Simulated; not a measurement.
# How long does CCSD(T) take for Y2O3?

Y2O3 has 5 atoms, and is taken here with a charge of +1 and with spin multiplicity 2. A run at the CCSD(T)/def2-TZVP level (173 basis functions) finished in 16 min, on 4 threads of an Arm Neoverse V1, building on an earlier run.

Neighbour distances: Y–Y 3.07 Å, Y–O 2.01 to 2.20 Å, O–O 1.50 Å. Single points, run with an electronic-structure code. Settings: def2-TZVP (173 functions); unrestricted; no search from other starts; core potential; started from an earlier run. Each run used 4 threads of an Arm Neoverse V1.

| Method | Energy (hartree) | Correlation energy (hartree) | Wall time | Notes |
| --- | --- | --- | --- | --- |
| BLYP-D4 | −302.27099 | – | 6.0 s |  |
| PBE-D4 | −302.13120 | – | 5.0 s | also forces |
| r²SCAN-D4 | −302.26505 | – | 12 s |  |
| B3LYP-D4 | −302.35470 | – | 6.5 s |  |
| PBE0-D4 | −302.06786 | – | 6.5 s |  |
| r²SCAN0-D4 | −302.15158 | – | 30 s |  |
| RPA@PBE | −302.02857 | −1.76001 | 8.5 s | 3 frozen orbitals |
| CCSD(T) | −301.58579 | −1.21265 | 16 min | 3 frozen orbitals |

No ratio to PBE-D4 is drawn for the higher levels, since the runs differ in settings. The T1 diagnostic reaches 0.061, so coupled cluster is less dependable here than usual.

The CCSD(T) run was launched with `dft run in.yaml --threads 4 --pin off --events-out ev --progress --plain --max-ram 4787MiB`.

Times are wall-clock times, each measured once on a shared host, where other jobs can slow it. The times of the program are those of a development build of December 2026. The results hold for the settings shown, and need not be converged.
